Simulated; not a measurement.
# How long does CCSD(T) take for Ru3O5?

Ru3O5 has 8 atoms, and is taken here as neutral and with spin multiplicity 1. A run at the CCSD(T)/def2-SVP level (163 basis functions) finished in 4.1 min, on 4 threads of an Intel Xeon Platinum 8488C (Sapphire Rapids), building on an earlier run. Every run below took under five minutes.

Neighbour distances: Ru–Ru 2.41 to 2.74 Å, Ru–O 1.62 to 2.15 Å, O–O 1.40 Å. Single points, computed with an electronic-structure code. Settings: no search from other starts; core potential; started from an earlier run. Each one ran with 4 threads of an Intel Xeon Platinum 8488C (Sapphire Rapids).

| Method | Basis | Energy (hartree) | Correlation energy (hartree) | HOMO–LUMO gap (eV) | Dipole (D) | Wall time | Notes |
| --- | --- | --- | --- | --- | --- | --- | --- |
| PBE-D4 | def2-TZVP (275 functions) | −660.75779 | – | 0.31 | 2.19 | 5.5 s | also forces |
| r²SCAN-D4 | def2-TZVP (275 functions) | −660.93183 | – | 0.39 | – | 8.5 s |  |
| HSE06-D4 | def2-TZVP (275 functions) | −660.46198 | – | 1.32 | – | 9.1 s |  |
| PBE0-D4 | def2-TZVP (275 functions) | −660.47701 | – | 2.08 | – | 8.5 s |  |
| ωB97X-V | def2-TZVP (275 functions) | −660.60046 | – | 6.35 | – | 28 s |  |
| B2PLYP | def2-TZVP (275 functions) | −660.33973 | – | – | – | 20 s | 5 frozen orbitals |
| MP2 | def2-TZVP (275 functions) | −659.34372 | −2.89847 | – | – | 19 s | 5 frozen orbitals |
| CCSD(T) | def2-SVP (163 functions) | −658.23714 | −2.36189 | – | – | 4.1 min | 5 frozen orbitals |

No ratio to PBE-D4/def2-TZVP is drawn for the higher levels, since the runs differ in settings. The T1 diagnostic reaches 0.067, so coupled cluster is less dependable here than usual.

The CCSD(T)/def2-SVP run was launched with `dft run in.yaml --threads 4 --pin off --events-out ev --progress --plain --max-ram 4787MiB`.

Each time is the wall time of a single run on a host shared with other jobs, which makes it rough. The times of the program are those of a development build of December 2026. Results belong to these settings; their convergence is not shown here.
